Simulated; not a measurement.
The cost of calculations on CH6ClNSn

CH6ClNSn (SMILES [CH3][SnH]([NH2])[Cl]) has 10 atoms, and is taken here as neutral and with spin multiplicity 1. A run at the CCSD(T)/def2-TZVPP level (238 basis functions) needed 2.7 min, on 4 threads of an Arm Neoverse V1. Every run below took under five minutes.

Neighbour distances include: Sn–Cl 2.34 Å, Sn–N 2.01 Å, Sn–C 2.12 Å, Sn–H 1.71 Å. Single points, computed with an electronic-structure code. Settings: core potential. Each run used 4 threads of an Arm Neoverse V1.

Method      Basis                       Energy (hartree)  Correlation energy (hartree)  HOMO–LUMO gap (eV)  Dipole (D)  Wall time  Notes
LDA         def2-TZVPP (238 functions)  −768.39370        –                             4.80                –           1.3 s
BLYP-D4     def2-TZVPP (238 functions)  −770.98403        –                             4.74                –           1.9 s
B97M-V      def2-TZVPP (238 functions)  −770.95170        –                             5.49                –           9.0 s
r²SCAN-D4   def2-TZVPP (238 functions)  −771.07137        –                             5.50                3.90        4.8 s      also forces
HSE06-D4    def2-TZVPP (238 functions)  −770.80537        –                             6.46                –           3.3 s
PBE0-D4     def2-TZVPP (238 functions)  −770.82084        –                             7.23                –           2.8 s
r²SCAN0-D4  def2-TZVPP (238 functions)  −771.03002        –                             7.67                –           5.0 s
B2PLYP      def2-TZVPP (238 functions)  −770.65208        –                             –                   –           5.5 s      11 frozen orbitals
MP2         def2-QZVPP (446 functions)  −769.96458        −1.17586                      –                   –           19 s       11 frozen orbitals
RPA@PBE     def2-TZVPP (238 functions)  −770.15204        −1.43699                      –                   –           6.0 s      11 frozen orbitals
CCSD(T)     def2-TZVPP (238 functions)  −769.75259        −0.98402                      –                   –           2.7 min    11 frozen orbitals

With matching settings and hardware, B2PLYP/def2-TZVPP took about 4.4 times as long as LDA/def2-TZVPP, RPA@PBE/def2-TZVPP about 4.8 times and CCSD(T)/def2-TZVPP about 130 times. No ratio to LDA/def2-TZVPP is drawn for r²SCAN-D4/def2-TZVPP or MP2/def2-QZVPP, since the runs differ in settings.

The CCSD(T)/def2-TZVPP run was launched with:
    dft run in.yaml --threads 4 --pin off --events-out ev --progress --plain --max-ram 10444MiB

Each time is the wall time of a single run on a host shared with other jobs, which makes it rough. The program was a development build of December 2026, and later builds may differ in speed. Unless noted, its times include a search for a lower state from other starts. Results belong to these settings; their convergence is not shown here.
